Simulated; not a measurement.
# InSiNHCl at 2 levels of theory: results, times and hardware

InSiNHCl has 5 atoms, and is taken here as neutral and with spin multiplicity 1. A run at the r²SCAN-D4/def2-SVP level (81 basis functions) took 1.8 s, on 2 threads of an Arm Neoverse V2.

Neighbour distances include: In–Cl 2.64 Å, In–N 2.31 Å, Si–Cl 2.42 Å, Si–N 1.65 Å. Single points, computed with an electronic-structure code. Each one ran with 2 threads of an Arm Neoverse V2.
- r²SCAN-D4 (def2-SVP, 81 functions; no search from other starts; core potential): 1.8 s; energy −994.96896 hartree, HOMO–LUMO gap 3.14 eV
- HF (STO-3G, 51 functions): 0.46 s; energy −6477.43651 hartree

No ratio is drawn from the two times, since the runs differ in settings.

The r²SCAN-D4/def2-SVP run was launched with `dft run input.yaml --threads 2 --pin off --max-ram 4350MiB --events-out events.jsonl --progress --plain --runs-dir runs`.

Each time is the wall time of a single run on a shared host, where other jobs can slow it. The program was a development build of December 2026, and later builds may differ in speed. Unless noted, its times include a search for a lower state from other starts. The results hold for the settings shown, and need not be converged.
